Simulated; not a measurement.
# What PBEsol and r²SCAN cost for NaYF4

The system is a crystal of composition NaYF4. A relaxation of cell and atoms at the r²SCAN+rVV10 level (6 atoms, 4×4×6 k mesh) needed 52 s, on 2 threads of an Arm Neoverse V1. Every run below took under a minute.

Starting cell: 6 atoms, space group Cmmm, edges of 5.122, 5.122 and 3.537 Å, angles of 90°, 90° and 90.8°, 15.46 Å³ per atom. Relaxation of cell and atoms, run with an electronic-structure code. Further output: fields on a grid. Settings: plane waves to 500 eV with PAW; a 4×4×6 k mesh; no spin polarisation. r²SCAN+rVV10 took 52 s on 2 threads of an Arm Neoverse V1. Result: relaxed volume 15.00 Å³/atom, gap 7.13 eV.

Starting cell: 6 atoms, space group Cmmm, edges of 4.875, 4.875 and 3.266 Å, angles of 90°, 90° and 91.4°, 12.93 Å³ per atom. Relaxation of cell and atoms, computed with an electronic-structure code. Further output: fields on a grid. Settings: plane waves to 420 eV with PAW; a 4×4×6 k mesh; no spin polarisation. PBEsol took 29 s on 2 threads of an Arm Neoverse V1. Result: relaxed volume 15.46 Å³/atom, gap 6.48 eV.

The r²SCAN+rVV10 run was launched with `dft run input.yaml --threads 2 --pin off --max-ram 2211MiB --backend cpu --events-out ev --progress --plain --runs-dir out`.

Each time is the wall time of a single run on a shared host, where other jobs can slow it. The program was a development build of December 2026, and later builds may differ in speed. Gaps are read on the k mesh, which can miss the band edges. The results hold for the settings shown, and need not be converged.
